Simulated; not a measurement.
# C3H9NSi3 at 3 levels of theory: results, times and hardware

C3H9NSi3 (SMILES C=C[SiH](C#N)[SiH2][SiH3]) has 16 atoms, and is taken here as neutral and with spin multiplicity 1. A run at the CCSD(T)/def2-SVP level (155 basis functions) took 76 s, on 2 threads of an Intel Xeon at 2.5 GHz (Skylake/Cascade Lake). Every run below took under five minutes.

Neighbour distances include: Si–Si 2.35 Å, Si–C 1.86 to 1.87 Å, C–N 1.17 Å, C–C 1.34 Å. Single points, run with an electronic-structure code. Hardware for each run: 2 threads of an Intel Xeon at 2.5 GHz (Skylake/Cascade Lake).
- MP2 (def2-TZVPP, 376 functions; 19 frozen orbitals): 66 s; energy −1041.19684 hartree, correlation energy −1.02881 hartree
- CCSD(T) (def2-SVP, 155 functions; 19 frozen orbitals): 76 s; energy −1040.62137 hartree, correlation energy −0.95654 hartree

No cost ratio is given, since the runs differ in settings.

Another geometry was used too. Neighbour distances include: Si–Si 2.32 to 2.33 Å, Si–C 1.87 to 1.89 Å, C–N 1.15 Å, C–C 1.32 Å. Single point, run with an electronic-structure code. Settings: def2-SVP (155 functions); no search from other starts. r²SCAN-D4 took 5.4 s on 2 threads of an Intel Xeon at 2.5 GHz (Skylake/Cascade Lake). Result: energy −1042.33450 hartree, HOMO–LUMO gap 5.52 eV.

The CCSD(T)/def2-SVP run was launched with `dft run input.yaml --threads 2 --pin off --max-ram 5220MiB --events-out events.jsonl --progress --plain --runs-dir runs`.

Times are wall-clock times, each measured once on a host shared with other jobs, which makes it rough. The program was a development build of December 2026, and later builds may differ in speed. Unless noted, its times include a search for a lower state from other starts. The results hold for the settings shown, and need not be converged.
